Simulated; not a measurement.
# How long does CCSD(T) take for C3H9BrSi2?

C3H9BrSi2 (SMILES C[Si]1(Br)CC[SiH2]1) has 15 atoms, and is taken here as neutral and with spin multiplicity 1. A run at the CCSD(T)/def2-SVP level (155 basis functions) finished in 40 s, on 4 threads of an Arm Neoverse V1. Every run below took under a minute.

Neighbour distances include: Si–Br 2.26 Å, Si–Si 2.35 Å, Si–C 1.89 to 1.94 Å, C–C 1.56 Å. Single points, computed with an electronic-structure code. Each one ran with 4 threads of an Arm Neoverse V1.
- MP2 (def2-TZVPP, 351 functions; 22 frozen orbitals): 13 s; energy −3270.27420 hartree, correlation energy −1.03907 hartree
- CCSD(T) (def2-SVP, 155 functions; 22 frozen orbitals): 40 s; energy −3269.53007 hartree, correlation energy −0.94552 hartree

No cost ratio is given, since the runs differ in settings.

Another geometry was used too. Neighbour distances include: Si–Br 2.27 Å, Si–Si 2.33 Å, Si–C 1.90 to 1.93 Å, C–C 1.55 Å. Single point, run with an electronic-structure code. Settings: def2-SVP (155 functions); no search from other starts. r²SCAN-D4 took 2.9 s on 4 threads of an Arm Neoverse V1. Result: energy −3272.20895 hartree.

The CCSD(T)/def2-SVP run was launched with `dft run input.yaml --threads 4 --pin off --max-ram 7830MiB --events-out events.jsonl --progress --plain --runs-dir runs`.

Each time is the wall time of a single run on a host shared with other jobs, which makes it rough. The times of the program are those of a development build of December 2026. Unless noted, its times include a search for a lower state from other starts. Results belong to these settings; their convergence is not shown here.
